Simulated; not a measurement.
# How long does CCSD(T) take for Cu2H?

Cu2H has 3 atoms, and is taken here with a charge of +1 and with spin multiplicity 3, which need not be its ground state. A run at the CCSD(T)/def2-TZVPP level (142 basis functions) took 23 s, on 4 threads of an Arm Neoverse N1, building on an earlier run. Every run below took under a minute.

Neighbour distances: Cu–Cu 3.27 Å, Cu–H 1.63 Å. Single points, run with an electronic-structure code. Settings: unrestricted; no search from other starts. Each run used 4 threads of an Arm Neoverse N1.

| Method | Basis | Energy (hartree) | Correlation energy (hartree) | Wall time | Notes |
| --- | --- | --- | --- | --- | --- |
| PBE-D4 | def2-TZVP (96 functions) | −3280.80997 | – | 2.0 s | started from an earlier run |
| B97M-V | def2-TZVP (96 functions) | −3280.61710 | – | 7.5 s | started from an earlier run |
| r²SCAN-D4 | def2-TZVP (96 functions) | −3281.26241 | – | 5.5 s | started from an earlier run |
| HF | STO-3G (37 functions) | −3241.30601 | – | 6.0 s |  |
| HSE06-D4 | def2-TZVP (96 functions) | −3280.78697 | – | 4.4 s | started from an earlier run |
| r²SCAN0-D4 | def2-TZVP (96 functions) | −3281.15110 | – | 7.5 s | started from an earlier run |
| r²SCANh-D4 | def2-TZVP (96 functions) | −3281.21411 | – | 10 s | started from an earlier run |
| PBE-QIDH | def2-TZVP (96 functions) | −3280.21154 | – | 5.5 s | 18 frozen orbitals; started from an earlier run |
| MP2 | def2-TZVP (96 functions) | −3278.91856 | −0.71712 | 1.6 s | 18 frozen orbitals; started from an earlier run |
| RPA@PBE | def2-TZVP (96 functions) | −3279.09703 | −1.08487 | 2.7 s | 18 frozen orbitals; started from an earlier run |
| CCSD(T) | def2-TZVPP (142 functions) | −3279.02566 | −0.81983 | 23 s | 18 frozen orbitals; started from an earlier run |

No ratio to PBE-D4/def2-TZVP is drawn for the higher levels, because of different settings or a start from an earlier run. ⟨S²⟩ of the unrestricted determinant reaches 4.16, against 2.00 for a pure spin state.

The CCSD(T)/def2-TZVPP run was launched with `dft run in.yaml --threads 4 --pin off --events-out ev --progress --plain --max-ram 3916MiB`.

Each time is the wall time of a single run on a host shared with other jobs, which makes it rough. The times of the program are those of a development build of December 2026. The results hold for the settings shown, and need not be converged.
